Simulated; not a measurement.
# C2H4FGa: results and run times by method

C2H4FGa (SMILES FC[CH2][Ga]) has 8 atoms, and is taken here as neutral and with spin multiplicity 1. A run at the CCSD(T)/def2-TZVP level (165 basis functions) took 47 s, on 2 threads of an Arm Neoverse V2. Every run below took under a minute.

Neighbour distances: Ga–C 2.13 Å, C–F 1.44 Å, C–C 1.50 Å, C–H 1.10 Å. Single points, computed with an electronic-structure code. Hardware for each run: 2 threads of an Arm Neoverse V2.
- PBE0 (def2-TZVPD, 204 functions; also forces): 5.4 s; energy −2102.92078 hartree, HOMO–LUMO gap 4.36 eV, dipole 1.67 D
- CCSD(T) (def2-TZVP, 165 functions; 12 frozen orbitals): 47 s; energy −2101.63953 hartree, correlation energy −0.84102 hartree

No ratio is drawn from the two times, since the runs differ in settings.

Another geometry was used too. Neighbour distances: Ga–C 2.24 Å, C–F 1.49 Å, C–C 1.49 Å, C–H 1.09 to 1.10 Å. Single point, run with an electronic-structure code. Settings: def2-SVP (94 functions); no search from other starts. r²SCAN-D4 took 1.4 s on 2 threads of an Arm Neoverse V2. Result: energy −2102.80260 hartree.

The CCSD(T)/def2-TZVP run was launched with `dft run input.yaml --threads 2 --pin off --max-ram 4350MiB --events-out events.jsonl --progress --plain --runs-dir runs`.

Each time is the wall time of a single run on a host shared with other jobs, which makes it rough. The program was a development build of December 2026, and later builds may differ in speed. Unless noted, its times include a search for a lower state from other starts. Results belong to these settings; their convergence is not shown here.
